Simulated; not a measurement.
# C2H4OS at 11 levels of theory: results, times and hardware

C2H4OS (SMILES O=CCS) has 8 atoms, and is taken here as neutral and with spin multiplicity 1. A run at the CCSD(T)/def2-TZVPP level (191 basis functions) needed 19 s, on 2 threads of an Intel Xeon 6975P-C (Granite Rapids).

Neighbour distances include: C–S 1.80 Å, C–O 1.20 Å, C–C 1.50 Å, S–H 1.35 Å. Single points, run with an electronic-structure code. Each one ran with 2 threads of an Intel Xeon 6975P-C (Granite Rapids).

| Method | Basis | Energy (hartree) | Correlation energy (hartree) | HOMO–LUMO gap (eV) | Dipole (D) | Wall time | Notes |
| --- | --- | --- | --- | --- | --- | --- | --- |
| LDA | def2-TZVPP (191 functions) | −549.45359 | – | 3.31 | – | 0.70 s |  |
| BLYP-D4 | def2-TZVPP (191 functions) | −552.05737 | – | 3.42 | – | 1.1 s |  |
| B97M-V | def2-TZVPP (191 functions) | −551.96976 | – | 4.19 | – | 4.0 s |  |
| r²SCAN-D4 | def2-TZVPP (191 functions) | −551.98151 | – | 3.96 | 2.67 | 2.3 s | also forces |
| BHLYP-D4 | def2-TZVPP (191 functions) | −552.00701 | – | 8.37 | – | 1.6 s |  |
| HSE06-D4 | def2-TZVPP (191 functions) | −551.76673 | – | 5.13 | – | 1.6 s |  |
| PBE0-D4 | def2-TZVPP (191 functions) | −551.78238 | – | 5.92 | – | 1.5 s |  |
| PBE-QIDH | def2-TZVPP (191 functions) | −551.66766 | – | – | – | 2.9 s | 8 frozen orbitals |
| MP2 | def2-QZVPP (361 functions) | −551.32646 | −0.79206 | – | – | 11 s | 8 frozen orbitals |
| RPA@PBE | def2-TZVPP (191 functions) | −551.66117 | −1.19427 | – | – | 2.7 s | 8 frozen orbitals |
| CCSD(T) | def2-TZVPP (191 functions) | −551.31916 | −0.80311 | – | – | 19 s | 8 frozen orbitals |

On like hardware and at like settings, PBE-QIDH/def2-TZVPP took about 2.7 times as long as BLYP-D4/def2-TZVPP, RPA@PBE/def2-TZVPP about 2.5 times and CCSD(T)/def2-TZVPP about 18 times. No ratio to BLYP-D4/def2-TZVPP is drawn for r²SCAN-D4/def2-TZVPP or MP2/def2-QZVPP, since the runs differ in settings.

The CCSD(T)/def2-TZVPP run was launched with `dft run in.yaml --threads 2 --pin off --events-out ev --progress --plain --max-ram 4352MiB`.

Times are wall-clock times, each measured once on a shared host, where other jobs can slow it. The program was a development build of December 2026, and later builds may differ in speed. Unless noted, its times include a search for a lower state from other starts. The results hold for the settings shown, and need not be converged.
